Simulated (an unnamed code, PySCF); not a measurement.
# CH10GeSi2 at 4 levels of theory: results, times and hardware

CH10GeSi2 (SMILES [CH3][GeH2][SiH2][SiH3]) has 14 atoms, and is taken here as neutral and with spin multiplicity 1. A run at the CCSD(T)/def2-SVP level (132 basis functions) needed 24 s in the unnamed code, on 2 threads of an Arm Neoverse V2.

Neighbour distances include: Ge–Si 2.39 Å, Ge–C 1.96 Å, Si–Si 2.34 Å, Ge–H 1.54 Å. Single points, computed with the unnamed code. Each one ran with 2 threads of an Arm Neoverse V2.

| Method | Basis | Energy (hartree) | Correlation energy (hartree) | Wall time | Notes |
| --- | --- | --- | --- | --- | --- |
| MP2 | def2-TZVPP (303 functions) | −2697.66021 | −0.70326 | 13 s | 20 frozen orbitals |
| CCSD(T) | def2-SVP (132 functions) | −2697.11921 | −0.67577 | 24 s | 20 frozen orbitals |

No cost ratio is given, since the runs differ in settings.

Neighbour distances include: Ge–Si 2.39 Å, Ge–C 1.96 Å, Si–Si 2.34 Å, Ge–H 1.54 Å. TDDFT calculation with polarisability, run with PySCF 2.14.0 (with in-house routines). Settings: def2-SVPD (186 functions); density fitting; continuum solvent, dichloromethane; PBE0 (6 singlets). Result: lowest singlet excitation 6.54 eV, HOMO–LUMO gap 7.57 eV.

Another geometry was used too. Neighbour distances include: Ge–Si 2.35 Å, Ge–C 1.97 Å, Si–Si 2.32 Å, Ge–H 1.51 Å. Single point, run with the unnamed code. Settings: def2-SVP (132 functions); no search from other starts. r²SCAN-D4 took 2.0 s on 2 threads of an Intel Xeon Platinum 8375C (Ice Lake). Result: energy −2699.54112 hartree.

The CCSD(T)/def2-SVP run was launched with `dft run input.yaml --threads 2 --pin off --max-ram 5220MiB --events-out events.jsonl --progress --plain --runs-dir runs`.

Times are wall-clock times, each measured once on a shared host, where other jobs can slow it. The times of the unnamed code are those of a development build of December 2026. Unless noted, its times include a search for a lower state from other starts. Results belong to these settings; their convergence is not shown here.
